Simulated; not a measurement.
InBNH4F at 2 levels of theory: results, times and hardware

InBNH4F has 8 atoms, and is taken here as neutral and with spin multiplicity 3, which need not be its ground state. A run at the PBE0/def2-TZVPD level (206 basis functions) needed 19 s, on 1 thread of an Intel Xeon Platinum 8375C (Ice Lake). Every run below took under a minute.

Neighbour distances include: In–F 2.27 Å, In–N 2.38 Å, B–F 1.52 Å, B–N 1.57 Å. Single point, computed with an electronic-structure code. Settings: def2-TZVPD (206 functions); unrestricted; core potential. PBE0 took 19 s on 1 thread of an Intel Xeon Platinum 8375C (Ice Lake). Result: energy −371.85894 hartree.

Another geometry was used too. Neighbour distances include: In–F 2.34 Å, In–N 2.42 Å, B–F 1.54 Å, B–N 1.57 Å. Single point, computed with an electronic-structure code. Settings: def2-SVP (88 functions); unrestricted; no search from other starts; core potential. r²SCAN-D4 took 3.9 s on 1 thread of an Intel Xeon Platinum 8375C (Ice Lake). Result: energy −371.81229 hartree.

The PBE0/def2-TZVPD run was launched with:
    dft run input.yaml --threads 1 --pin off --max-ram 2610MiB --events-out events.jsonl --progress --plain --runs-dir runs

Times are wall-clock times, each measured once on a host shared with other jobs, which makes it rough. The times of the program are those of a development build of December 2026. Unless noted, its times include a search for a lower state from other starts. The results hold for the settings shown, and need not be converged.
